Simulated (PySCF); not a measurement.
# CH2BF3O3: results and run times by method

CH2BF3O3 (SMILES OB(O)OC(F)(F)F) has 10 atoms, and is taken here as neutral and with spin multiplicity 1. An NMR calculation at the B3LYP/pcSseg-1 level (146 basis functions) took 11 s in PySCF, on 1 thread of an Arm Neoverse V2. Every run below took under a minute.

Neighbour distances: C–F 1.32 to 1.35 Å, C–O 1.33 Å, B–O 1.35 to 1.41 Å, O–H 0.96 Å. NMR calculations, computed with PySCF 2.14.0 (with in-house routines). Settings: pcSseg-1 (146 functions); density fitting. Hardware for each run: 1 thread of an Arm Neoverse V2.
- B97-D: 15 s; mean C shielding 51.5 ppm, mean H shielding 27.88 ppm, HOMO–LUMO gap 8.40 eV
- OPBE: 15 s; mean C shielding 60.5 ppm, mean H shielding 27.65 ppm, HOMO–LUMO gap 8.45 eV
- B3LYP: 11 s; mean C shielding 50.8 ppm, mean H shielding 27.76 ppm, HOMO–LUMO gap 10.27 eV
- BHandHLYP: 11 s; mean C shielding 62.4 ppm, mean H shielding 27.69 ppm, HOMO–LUMO gap 13.43 eV
- CAM-B3LYP: 15 s; mean C shielding 53.9 ppm, mean H shielding 27.61 ppm, HOMO–LUMO gap 13.33 eV

On like hardware and at like settings, B3LYP took about 0.76 times as long as B97-D. A ratio under one can come from fewer iterations or a quieter host.

Each time is the wall time of a single run on a host shared with other jobs, which makes it rough. Results belong to these settings; their convergence is not shown here.
